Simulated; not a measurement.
# ZrGe at 10 levels of theory: results, times and hardware

ZrGe has 2 atoms, and is taken here with a charge of +1 and with spin multiplicity 8, which need not be its ground state. A run at the CCSDT(Q)/def2-SVP level (63 basis functions) needed 80 s, on 1 thread of an AMD EPYC 7R13 (Zen 3). Every run below took under five minutes.

Neighbour distances: Zr–Ge 2.58 Å. Single points, run with an electronic-structure code. Settings: unrestricted; core potential.

| Method | Basis | Energy (hartree) | Correlation energy (hartree) | Wall time | Hardware | Notes |
| --- | --- | --- | --- | --- | --- | --- |
| PBE | def2-SVP (63 functions) | −2122.80869 | – | 19 s | 1 thread, AMD EPYC 7R13 (Zen 3) |  |
| r²SCAN | def2-SVP (63 functions) | −2123.16009 | – | 56 s | 1 thread, AMD EPYC 7R13 (Zen 3) |  |
| HF | def2-SVP (63 functions) | −2121.15342 | – | 4.8 s | 1 thread, AMD EPYC 7R13 (Zen 3) |  |
| HSE06 | def2-SVP (63 functions) | −2122.85917 | – | 23 s | 1 thread, AMD EPYC 7R13 (Zen 3) |  |
| PBE0 | def2-SVP (63 functions) | −2122.85862 | – | 10 s | 1 thread, AMD EPYC 7R13 (Zen 3) |  |
| ωB97M-V | def2-SVP (63 functions) | −2122.92466 | – | 34 s | 1 thread, AMD EPYC 7R13 (Zen 3) |  |
| B2PLYP | def2-SVP (63 functions) | −2122.54749 | – | 14 s | 1 thread, AMD EPYC 7R13 (Zen 3) | 18 frozen orbitals |
| RPA@PBE | def2-SVP (63 functions) | −2121.25528 | −0.12910 | 22 s | 1 thread, AMD EPYC 7R13 (Zen 3) | 18 frozen orbitals |
| CCSD(T) | def2-SVP (63 functions) | −2121.19897 | −0.04555 | 51 s | 1 thread, AMD EPYC 7R13 (Zen 3) | 18 frozen orbitals |
| CCSD(T) | def2-TZVPP (104 functions) | −2121.49192 | −0.05865 | 33 s | 1 × NVIDIA H100 + 2 threads, AMD EPYC 7R13 (Zen 3) | 18 frozen orbitals; also forces |
| CCSDT(Q) | def2-SVP (63 functions) | −2121.19925 | −0.04583 | 80 s | 1 thread, AMD EPYC 7R13 (Zen 3) | 18 frozen orbitals |

No ratio to PBE/def2-SVP is drawn for the higher levels, because of different hardware or settings or searches for a lower state. CCSDT(Q)/def2-SVP lies 0.28 millihartree below CCSD(T)/def2-SVP. A busy host probably lengthened the run of CCSD(T)/def2-TZVPP.

The CCSDT(Q)/def2-SVP run was launched with `dft run in.yaml --threads 1 --pin off --events-out ev --progress --plain --max-ram 4096MiB --backend cpu`.

Times are wall-clock times, each measured once on a host shared with other jobs, which makes it rough. Other jobs may have used the GPU too. The program was a development build of December 2026, and later builds may differ in speed. Unless noted, its times include a search for a lower state from other starts. The results hold for the settings shown, and need not be converged.
